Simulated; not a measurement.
# The cost of calculations on CH8GaSbSi

CH8GaSbSi has 12 atoms, and is taken here as neutral and with spin multiplicity 1. A run at the r²SCAN-D4/def2-SVP level (130 basis functions) took 2.8 s, on 2 threads of an Intel Xeon Platinum 8259CL (Cascade Lake).

Neighbour distances include: Ga–Sb 3.22 Å, C–Sb 2.14 Å, Ga–Si 2.68 Å, Sb–H 1.71 Å. No bond of normal length joins CH7GaSbSi and H, which come within 2.18 Å. Single points, run with an electronic-structure code. Each run used 2 threads of an Intel Xeon Platinum 8259CL (Cascade Lake).
- r²SCAN-D4 (def2-SVP, 130 functions; no search from other starts; core potential): 2.8 s; energy −2497.06259 hartree
- HF (STO-3G, 67 functions): 4.8 s; energy −8479.67766 hartree

No cost ratio is given, since the runs differ in settings.

The r²SCAN-D4/def2-SVP run was launched with `dft run input.yaml --threads 2 --pin off --max-ram 4350MiB --events-out events.jsonl --progress --plain --runs-dir runs`.

Each time is the wall time of a single run on a shared host, where other jobs can slow it. The program was a development build of December 2026, and later builds may differ in speed. Unless noted, its times include a search for a lower state from other starts. Results belong to these settings; their convergence is not shown here.
